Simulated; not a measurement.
Timings for SnSi2H4Cl: HF and r²SCAN

SnSi2H4Cl (SMILES [SiH3][Si]=[SnH][Cl]) has 8 atoms, and is taken here as neutral and with spin multiplicity 2. A run at the r²SCAN-D4/def2-SVP level (100 basis functions) needed 6.6 s, on 2 threads of an Arm Neoverse V2. Every run below took under ten seconds.

Neighbour distances include: Sn–Cl 2.50 Å, Sn–Si 2.77 Å, Si–Si 2.33 Å, Sn–H 2.10 Å. Single points, run with an electronic-structure code. Settings: unrestricted. Each one ran with 2 threads of an Arm Neoverse V2.

Method     Basis                     Energy (hartree)  Wall time  Notes
r²SCAN-D4  def2-SVP (100 functions)  −1255.47810       6.6 s      no search from other starts; core potential
HF         STO-3G (58 functions)     −6991.29160       7.8 s

No ratio is drawn from the two times, since the runs differ in settings. ⟨S²⟩ of the unrestricted determinant reaches 1.79, against 0.75 for a pure spin state.

The r²SCAN-D4/def2-SVP run was launched with:
    dft run input.yaml --threads 2 --pin off --max-ram 4350MiB --events-out events.jsonl --progress --plain --runs-dir runs

Each time is the wall time of a single run on a shared host, where other jobs can slow it. The program was a development build of December 2026, and later builds may differ in speed. Unless noted, its times include a search for a lower state from other starts. Results belong to these settings; their convergence is not shown here.
